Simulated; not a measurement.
Timings for C2H3BS: PBE, CCSD(T) and more

C2H3BS has 7 atoms, and is taken here as neutral and with spin multiplicity 1. A run at the CCSD(T)/def2-TZVPP level (177 basis functions) needed 30 s, on 2 threads of an AMD EPYC 7R43 (Zen 3).

Neighbour distances: C–S 1.77 Å, B–S 1.81 Å, C–C 1.32 Å, C–H 1.08 to 1.09 Å. Single points, computed with an electronic-structure code. Settings: def2-TZVPP (177 functions). Hardware for each run: 2 threads of an AMD EPYC 7R43 (Zen 3).

Method     Energy (hartree)  Correlation energy (hartree)  HOMO–LUMO gap (eV)  Wall time  Notes
PBE-D4     −500.67086        –                             –                   1.8 s
r²SCAN-D4  −500.88754        –                             –                   3.3 s
B3LYP-D4   −501.01656        –                             –                   2.6 s
PBE0-D4    −500.71254        –                             4.44                2.6 s
ωB97M-V    −500.91726        –                             –                   6.5 s
CCSD(T)    −500.27259        −0.64204                      –                   30 s       8 frozen orbitals

On like hardware and at like settings, r²SCAN-D4 took about 1.8 times as long as PBE-D4, ωB97M-V about 3.6 times and CCSD(T) about 16 times.

The CCSD(T) run was launched with:
    dft run in.yaml --threads 2 --pin off --events-out ev --progress --plain --max-ram 4352MiB

Each time is the wall time of a single run on a host shared with other jobs, which makes it rough. The program was a development build of December 2026, and later builds may differ in speed. Unless noted, its times include a search for a lower state from other starts. The results hold for the settings shown, and need not be converged.
